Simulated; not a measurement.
# How long does CCSD(T) take for C3H6BN?

C3H6BN (SMILES BNC#CC) has 11 atoms, and is taken here as neutral and with spin multiplicity 1. A run at the CCSD(T)/def2-SVP level (100 basis functions) finished in 12 s, on 2 threads of an Arm Neoverse N1. Every run below took under a minute.

Neighbour distances include: C–N 1.35 Å, B–N 1.40 Å, C–C 1.20 to 1.45 Å, N–H 1.01 Å. Single points, run with an electronic-structure code. Hardware for each run: 2 threads of an Arm Neoverse N1.

| Method | Basis | Energy (hartree) | Correlation energy (hartree) | HOMO–LUMO gap (eV) | Dipole (D) | Wall time | Notes |
| --- | --- | --- | --- | --- | --- | --- | --- |
| LDA | def2-TZVPP (239 functions) | −195.72351 | – | 4.18 | – | 2.7 s |  |
| BLYP-D4 | def2-TZVPP (239 functions) | −197.49540 | – | 4.22 | – | 5.5 s |  |
| B97M-V | def2-TZVPP (239 functions) | −197.56420 | – | 4.65 | – | 22 s |  |
| r²SCAN-D4 | def2-TZVPP (239 functions) | −197.43798 | – | 4.71 | 1.60 | 11 s | also forces |
| BHLYP-D4 | def2-TZVPP (239 functions) | −197.45279 | – | 8.19 | – | 6.5 s |  |
| HSE06-D4 | def2-TZVPP (239 functions) | −197.30667 | – | 5.49 | – | 7.0 s |  |
| PBE0-D4 | def2-TZVPP (239 functions) | −197.31875 | – | 6.26 | – | 6.0 s |  |
| B2PLYP | def2-TZVPP (239 functions) | −197.38702 | – | – | – | 13 s | 5 frozen orbitals |
| MP2 | def2-TZVPP (239 functions) | −197.05063 | −0.78077 | – | – | 7.0 s | 5 frozen orbitals |
| RPA@PBE | def2-TZVPP (239 functions) | −197.50750 | −1.28522 | – | – | 14 s | 5 frozen orbitals |
| CCSD(T) | def2-SVP (100 functions) | −196.76132 | −0.70996 | – | – | 12 s | 5 frozen orbitals |

At the same numerical settings on the same kind of machine, B2PLYP/def2-TZVPP took about 4.7 times as long as LDA/def2-TZVPP, MP2/def2-TZVPP about 2.6 times and RPA@PBE/def2-TZVPP about 5.1 times. No ratio to LDA/def2-TZVPP is drawn for r²SCAN-D4/def2-TZVPP or CCSD(T)/def2-SVP, since the runs differ in settings.

The CCSD(T)/def2-SVP run was launched with `dft run in.yaml --threads 2 --pin off --events-out ev --progress --plain --max-ram 4352MiB`.

Each time is the wall time of a single run on a host shared with other jobs, which makes it rough. The program was a development build of December 2026, and later builds may differ in speed. Unless noted, its times include a search for a lower state from other starts. The results hold for the settings shown, and need not be converged.
